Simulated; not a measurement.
# What PBEsol and HSE06 cost for Ga32As32O

The system is a supercell of composition Ga32As32O. A run at the HSE06 level (65 atoms, 1×1×1 shifted k mesh) needed 44 s, on one NVIDIA GB200 GPU and 8 threads of an Arm Neoverse V2. Every run below took under a minute.

Cell: 65 atoms, edges of 11.320 Å, angles of 90°, 22.32 Å³ per atom. Single point with forces, populations and analysis of states, run with an electronic-structure code. Settings: plane waves to 420 eV with PAW; a 1×1×1 shifted k mesh; no spin polarisation; symmetry off. HSE06 took 44 s on one NVIDIA GB200 GPU and 8 threads of an Arm Neoverse V2. Result: gap 2.22 eV, largest force 0.455 eV/Å.

At one k point in this cell, the results of HSE06 may be off.

Starting cell: 65 atoms, edges of 11.320 Å, angles of 90°, 22.32 Å³ per atom. Its atoms' positions may differ from those above. Relaxation of the atoms, run with an electronic-structure code. Further output: populations. Settings: plane waves to 420 eV with PAW; a 1×1×1 shifted k mesh; no spin polarisation; symmetry off. PBEsol took 13 s on one NVIDIA GB200 GPU and 8 threads of an Arm Neoverse V2. Result: gap 1.33 eV.

The HSE06 run was launched with `dft run in.yaml --threads 8 --pin off --max-ram 118750MiB --runs-dir r --events-out ev --progress --plain --backend cuda --devices 0, --max-vram 170GiB`.

Times are wall-clock times, each measured once on a shared host, where other jobs can slow it. Other jobs may have used the GPU too. The times of the program are those of a development build of December 2026. Gaps lie between the cell's highest filled and lowest empty level on the k mesh. Results belong to these settings; their convergence is not shown here.
